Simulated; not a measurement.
# What PBE and MP2 cost for CHBr2

CHBr2 (SMILES Br[CH]Br) has 4 atoms, and is taken here as neutral and with spin multiplicity 2. A run at the MP2/def2-QZVPP level (246 basis functions) finished in 18 s, on 4 threads of an AMD EPYC (Zen 3). Every run below took under a minute.

Neighbour distances: C–Br 1.85 Å, C–H 1.08 Å. Single points, computed with an electronic-structure code. Settings: unrestricted. Each run used 4 threads of an AMD EPYC (Zen 3).

| Method | Basis | Energy (hartree) | Correlation energy (hartree) | Wall time | Notes |
| --- | --- | --- | --- | --- | --- |
| LDA | def2-TZVPP | −5179.49130 | – | 1.6 s |  |
| PBE-D4 | def2-TZVPP | −5186.15180 | – | 2.3 s |  |
| r²SCAN-D4 | def2-TZVPP | −5186.91930 | – | 4.3 s |  |
| B3LYP-D4 | def2-TZVPP | −5187.03075 | – | 3.6 s |  |
| PBE0-D4 | def2-SVP (83 functions) | −5185.66093 | – | 2.2 s |  |
| ωB97M-V | def2-TZVPP | −5186.66085 | – | 10 s |  |
| B2PLYP | def2-TZVPP | −5186.16587 | – | 5.5 s | 19 frozen orbitals |
| MP2 | def2-QZVPP (246 functions) | −5184.67946 | −1.33698 | 18 s | 19 frozen orbitals |
| CCSD(T) | def2-TZVPP | −5183.97982 | −0.73809 | 47 s | 19 frozen orbitals |

No ratio to PBE-D4/def2-TZVPP is drawn for the higher levels, because of different settings or searches for a lower state.

The MP2/def2-QZVPP run was launched with `dft run input.yaml --threads 4 --pin off --max-ram 10240MiB --backend cpu --events-out ev --progress --plain --runs-dir out`.

Times are wall-clock times, each measured once on a host shared with other jobs, which makes it rough. The program was a development build of December 2026, and later builds may differ in speed. Unless noted, its times include a search for a lower state from other starts. The results hold for the settings shown, and need not be converged.
